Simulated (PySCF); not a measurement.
# C8H24BN4 at 2 levels of theory: results, times and hardware

C8H24BN4 (SMILES CN(C)[B-](N(C)C)(N(C)C)N(C)C) has 37 atoms, and is taken here with a charge of −1 and with spin multiplicity 1. An NMR calculation at the B3LYP/pcSseg-1 level (341 basis functions) took 80 s in PySCF, on 2 threads of an Intel Xeon at 2.8 GHz.

Neighbour distances: C–N 1.43 Å, B–N 1.56 Å, C–H 1.10 to 1.12 Å. NMR calculations, run with PySCF 2.14.0 (with in-house routines). Settings: pcSseg-1 (341 functions); density fitting. Each one ran with 2 threads of an Intel Xeon at 2.8 GHz.

| Method | Mean C shielding (ppm) | Mean H shielding (ppm) | HOMO–LUMO gap (eV) | Wall time | Notes |
| --- | --- | --- | --- | --- | --- |
| B3LYP | 133.3 | 28.84 | 4.93 | 80 s |  |
| PBE0 | 139.5 | 28.77 | 5.42 | 1.8 min | also fields on a grid |

No cost ratio is given, since the runs differ in settings.

Each time is the wall time of a single run on a host shared with other jobs, which makes it rough. Results belong to these settings; their convergence is not shown here.
